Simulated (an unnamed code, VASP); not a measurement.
# ZrZnCl6 at 2 levels of theory: results, times and hardware

The system is a crystal of composition ZrZnCl6. A relaxation of cell and atoms at the r²SCAN+rVV10 level (8 atoms, 4×4×4 k mesh) took 39 s in the unnamed code, on 4 threads of an Arm Neoverse V1.

Starting cell: 8 atoms, space group R-3, edges of 6.639 Å, angles of 55.4°, 23.07 Å³ per atom. Relaxation of cell and atoms, run with the unnamed code. Settings: plane waves to 500 eV with PAW; a 4×4×4 k mesh; no spin polarisation. r²SCAN+rVV10 took 39 s on 4 threads of an Arm Neoverse V1. Result: relaxed volume 22.98 Å³/atom, gap 3.19 eV.

The cell is the same as at the start above. Single point with forces and stress, computed with VASP 6.6.1. Settings: plane waves to 520 eV with PAW (Cl, Zn, Zr_sv); a 4×4×4 k mesh; no spin polarisation; PBEsol. Result: gap 2.75 eV, pressure 0.0 GPa, largest force 0.007 eV/Å.

The r²SCAN+rVV10 run was launched with `dft run input.yaml --threads 4 --pin off --max-ram 4608MiB --backend cpu --events-out ev --progress --plain --runs-dir out`.

Times are wall-clock times, each measured once on a shared host, where other jobs can slow it. The unnamed code was a development build of December 2026, and later builds may differ in speed. Gaps are read on the k mesh, which can miss the band edges. The results hold for the settings shown, and need not be converged.
